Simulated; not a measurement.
# B8H13: results and run times by method

B8H13 has 21 atoms, and is taken here with a charge of −1 and with spin multiplicity 3, which need not be its ground state. A run at the PBE0-D4/def2-TZVPD level (413 basis functions) finished in 27 s, on 4 threads of an Arm Neoverse V2. Every run below took under a minute.

Neighbour distances: B–B 1.66 to 1.89 Å, B–H 1.20 to 1.41 Å. Single points, computed with an electronic-structure code. Settings: def2-TZVPD (413 functions); unrestricted; no search from other starts. Each run used 4 threads of an Arm Neoverse V2.
- PBE-D4 (started from an earlier run): 15 s; energy −206.30517 hartree
- r²SCAN-D4 (started from an earlier run): 28 s; energy −206.50555 hartree
- PBE0-D4: 27 s; energy −206.36295 hartree

No ratio to PBE-D4 is drawn for r²SCAN-D4 or PBE0-D4, because of different settings or a start from an earlier run. The highest filled level lies above zero in at least one run, where the extra charge is then held only by the finite basis.

The PBE0-D4 run was launched with `dft run in.yaml --threads 4 --pin off --events-out ev --progress --plain --max-ram 4787MiB`.

Each time is the wall time of a single run on a shared host, where other jobs can slow it. The program was a development build of December 2026, and later builds may differ in speed. Results belong to these settings; their convergence is not shown here.
